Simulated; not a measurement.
Ge3F6: results and run times by method

Ge3F6 has 9 atoms, and is taken here with a charge of +1 and with spin multiplicity 2. A run at the MP2/def2-SVP level (180 basis functions) needed 6.5 s, on 4 threads of an Intel Xeon 6975P-C (Granite Rapids), building on an earlier run.

Neighbour distances: Ge–F 1.72 to 2.15 Å. Single points, computed with an electronic-structure code. Settings: unrestricted; no search from other starts. Hardware for each run: 4 threads of an Intel Xeon 6975P-C (Granite Rapids).

Method     Basis                      Energy (hartree)  Correlation energy (hartree)  Wall time  Notes
PBE-D4     def2-TZVP (330 functions)  −6828.83188       –                             8.5 s      started from an earlier run; also forces
r²SCAN-D4  def2-TZVP (330 functions)  −6830.04663       –                             12 s       started from an earlier run
HF         6-31G (135 functions)      −6821.62185       –                             2.3 s
B3LYP-D4   6-31G (135 functions)      −6829.05268       –                             3.6 s
PBE0-D4    def2-TZVP (330 functions)  −6828.95760       –                             29 s       started from an earlier run
B2PLYP     def2-TZVP (330 functions)  −6828.90555       –                             23 s       33 frozen orbitals; started from an earlier run
MP2        def2-SVP (180 functions)   −6823.16361       −1.73427                      6.5 s      33 frozen orbitals; started from an earlier run

With matching settings and hardware, B3LYP-D4/6-31G took about 1.5 times as long as HF/6-31G. No ratio to HF/6-31G is drawn for PBE0-D4/def2-TZVP, B2PLYP/def2-TZVP or MP2/def2-SVP, since the runs differ in settings.

The MP2/def2-SVP run was launched with:
    dft run in.yaml --threads 4 --pin off --events-out ev --progress --plain --max-ram 6963MiB

Each time is the wall time of a single run on a host shared with other jobs, which makes it rough. The times of the program are those of a development build of December 2026. The results hold for the settings shown, and need not be converged.
